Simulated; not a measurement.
# What r²SCAN and CCSD(T) cost for C4H7NO3

C4H7NO3 (SMILES C=NC1OCOCO1) has 15 atoms, and is taken here as neutral and with spin multiplicity 1. A run at the CCSD(T)/def2-SVP level (147 basis functions) took 58 s, on 4 threads of an Arm Neoverse V1.

Neighbour distances: C–O 1.40 to 1.42 Å, C–N 1.27 to 1.46 Å, C–H 1.10 to 1.11 Å. Single points, computed with an electronic-structure code. Each one ran with 4 threads of an Arm Neoverse V1.

| Method | Basis | Energy (hartree) | Correlation energy (hartree) | Wall time | Notes |
| --- | --- | --- | --- | --- | --- |
| MP2 | def2-TZVPP (346 functions) | −436.25847 | −1.55084 | 22 s | 8 frozen orbitals |
| CCSD(T) | def2-SVP (147 functions) | −435.53012 | −1.33288 | 58 s | 8 frozen orbitals |

No cost ratio is given, since the runs differ in settings.

Another geometry was used too. Neighbour distances: C–O 1.39 to 1.41 Å, C–N 1.25 to 1.43 Å, C–H 1.08 to 1.11 Å. Single point, run with an electronic-structure code. Settings: def2-SVP (147 functions); no search from other starts. r²SCAN-D4 took 2.4 s on 4 threads of an Arm Neoverse V1. Result: energy −436.44170 hartree.

The CCSD(T)/def2-SVP run was launched with `dft run input.yaml --threads 4 --pin off --max-ram 7830MiB --events-out events.jsonl --progress --plain --runs-dir runs`.

Each time is the wall time of a single run on a shared host, where other jobs can slow it. The times of the program are those of a development build of December 2026. Unless noted, its times include a search for a lower state from other starts. Results belong to these settings; their convergence is not shown here.
